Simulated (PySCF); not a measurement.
# CH6BInTe: results and run times by method

CH6BInTe has 10 atoms, and is taken here as neutral and with spin multiplicity 1. A run at the CCSD/3-21G level (92 basis functions) finished in 6.6 s in PySCF, on 1 thread of an Intel Xeon at 2.7 GHz.

Neighbour distances include: In–Te 2.73 Å, C–Te 2.21 Å, B–Te 2.55 Å, B–C 1.53 Å. Single points, run with PySCF 2.14.0. Hardware for each run: 1 thread of an Intel Xeon at 2.7 GHz.

| Method | Basis | Energy (hartree) | Correlation energy (hartree) | HOMO–LUMO gap (eV) | Dipole (D) | Wall time | Notes |
| --- | --- | --- | --- | --- | --- | --- | --- |
| PBE | def2-TZVP (198 functions) | −524.63089 | – | 3.53 | 1.47 | 3.1 min | core potential; also forces |
| TPSS | def2-TZVP (198 functions) | −524.59336 | – | 3.75 | 1.37 | 4.0 min | core potential; also forces |
| HF | def2-SVP (110 functions) | −522.18312 | – | 9.82 | 1.13 | 23 s | core potential; also forces |
| PBE0 | def2-SVP (110 functions) | −524.57432 | – | 5.19 | 1.47 | 79 s | core potential; also forces |
| TPSSh | def2-TZVP (198 functions) | −524.61187 | – | 4.39 | 1.35 | 5.0 min | core potential; also forces |
| MP2 | def2-SVP (110 functions) | −522.63149 | −0.44837 | – | – | 51 s | 10 frozen orbitals; core potential; also forces |
| CCSD | 3-21G (92 functions) | −12363.37373 | −0.27480 | – | – | 6.6 s | 38 frozen orbitals |

With matching settings and hardware, MP2/def2-SVP took about 0.64 times as long as PBE0/def2-SVP. A ratio under one can come from fewer iterations or a quieter host. No ratio to PBE0/def2-SVP is drawn for CCSD/3-21G, since the runs differ in settings.

The CCSD/3-21G run was launched with `OMP_NUM_THREADS=1 python job.py`.

Times are wall-clock times, each measured once on a shared host, where other jobs can slow it. The results hold for the settings shown, and need not be converged.
